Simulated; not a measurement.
# Mg4O4 at 7 levels of theory: results, times and hardware

Mg4O4 has 8 atoms, and is taken here as neutral and with spin multiplicity 1. A run at the CCSD(T)/def2-SVP level (128 basis functions) needed 39 s, on 4 threads of an Arm Neoverse V2, building on an earlier run. Every run below took under a minute.

Neighbour distances: Mg–Mg 3.16 Å, Mg–O 1.84 Å. Single points, run with an electronic-structure code. Settings: no search from other starts; started from an earlier run. Each one ran with 4 threads of an Arm Neoverse V2.

| Method | Basis | Energy (hartree) | Correlation energy (hartree) | HOMO–LUMO gap (eV) | Wall time | Notes |
| --- | --- | --- | --- | --- | --- | --- |
| PBE-D4 | def2-TZVP (252 functions) | −1100.84977 | – | 2.80 | 2.5 s |  |
| r²SCAN-D4 | def2-TZVP (252 functions) | −1101.40647 | – | 3.42 | 5.0 s |  |
| PBE0-D4 | def2-TZVP (252 functions) | −1100.89286 | – | 4.90 | 6.0 s |  |
| PBE-QIDH | def2-TZVP (252 functions) | −1100.71826 | – | – | 9.0 s | 8 frozen orbitals |
| MP2 | def2-TZVP (252 functions) | −1100.05942 | −1.78047 | – | 4.4 s | 8 frozen orbitals |
| RPA@PBE | def2-TZVP (252 functions) | −1100.79638 | −2.61123 | – | 8.5 s | 8 frozen orbitals |
| CCSD(T) | def2-SVP (128 functions) | −1098.56252 | −0.93783 | – | 39 s | 8 frozen orbitals |

No ratio to PBE-D4/def2-TZVP is drawn for the higher levels, because of different settings or a start from an earlier run.

The CCSD(T)/def2-SVP run was launched with `dft run in.yaml --threads 4 --pin off --events-out ev --progress --plain --max-ram 4787MiB`.

Times are wall-clock times, each measured once on a host shared with other jobs, which makes it rough. The program was a development build of December 2026, and later builds may differ in speed. Results belong to these settings; their convergence is not shown here.
